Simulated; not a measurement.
# Timings for Rb2PdCl6: PBEsol and r²SCAN

The system is a crystal of composition Rb2PdCl6. A relaxation of the atoms at the r²SCAN level (9 atoms, 5×5×5 k mesh) needed 70 s, on 2 threads of an Arm Neoverse V1, building on an earlier run.

Starting cell: 9 atoms, space group Fm-3m, edges of 7.234 Å, angles of 60°, 29.74 Å³ per atom. Relaxation of the atoms, run with an electronic-structure code. Further output: DOS, Bader charges, populations and fields on a grid. Settings: plane waves to 500 eV with PAW; a 5×5×5 k mesh; no spin polarisation; started from an earlier run. r²SCAN took 70 s on 2 threads of an Arm Neoverse V1. Result: gap 1.64 eV.

Starting cell: 9 atoms, space group Fm-3m, edges of 7.061 Å, angles of 60°, 27.66 Å³ per atom. Relaxation of cell and atoms, run with an electronic-structure code. Further output: DOS, Bader charges, populations and fields on a grid. Settings: plane waves to 420 eV with PAW; a 6×6×6 k mesh; no spin polarisation; started from an earlier run. PBEsol took 52 s on 2 threads of an Arm Neoverse V2. Result: relaxed volume 26.54 Å³/atom, gap 1.20 eV.

The r²SCAN run was launched with `dft run input.yaml --threads 2 --pin off --max-ram 3584MiB --backend cpu --events-out ev --progress --plain --runs-dir out`.

Each time is the wall time of a single run on a shared host, where other jobs can slow it. The times of the program are those of a development build of December 2026. Gaps are read on the k mesh, which can miss the band edges. Results belong to these settings; their convergence is not shown here.
